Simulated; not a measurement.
# Timings for WH4SOF4: BLYP and BHLYP

WH4SOF4 has 11 atoms, and is taken here as neutral and with spin multiplicity 1. A geometry optimisation at the BHLYP/def2-SVP level (140 basis functions) took 2.4 min, on 4 threads of an Arm Neoverse V1. Every run below took under five minutes.

Neighbour distances at the start include: W–F 1.85 to 1.88 Å, W–O 1.86 Å, W–H 1.70 Å, S–H 1.34 to 1.38 Å. No bond of normal length joins WH2OF4 and H2S, which come within 1.87 Å. Geometry optimisation, run with an electronic-structure code. Settings: def2-SVP (140 functions); core potential. BHLYP took 2.4 min on 4 threads of an Arm Neoverse V1. Result: energy −941.62336 hartree, dipole 3.36 D.

Neighbour distances at the start include: W–F 1.87 to 1.91 Å, W–O 1.88 Å, W–H 1.73 Å, S–H 1.37 to 1.38 Å. No bond of normal length joins WH2OF4 and H2S, which come within 2.13 Å. Geometry optimisation, computed with an electronic-structure code. Settings: def2-SVP (140 functions); core potential. BLYP-D4 took 23 s on 4 threads of an Arm Neoverse V1. Result: energy −941.95642 hartree, dipole 3.46 D.

The BHLYP run was launched with `dft run input.yaml --threads 4 --pin off --max-ram 5120MiB --backend cpu --events-out ev --progress --plain --runs-dir out`.

Times are wall-clock times, each measured once on a shared host, where other jobs can slow it. The program was a development build of December 2026, and later builds may differ in speed. Unless noted, its times include a search for a lower state from other starts. Results belong to these settings; their convergence is not shown here.
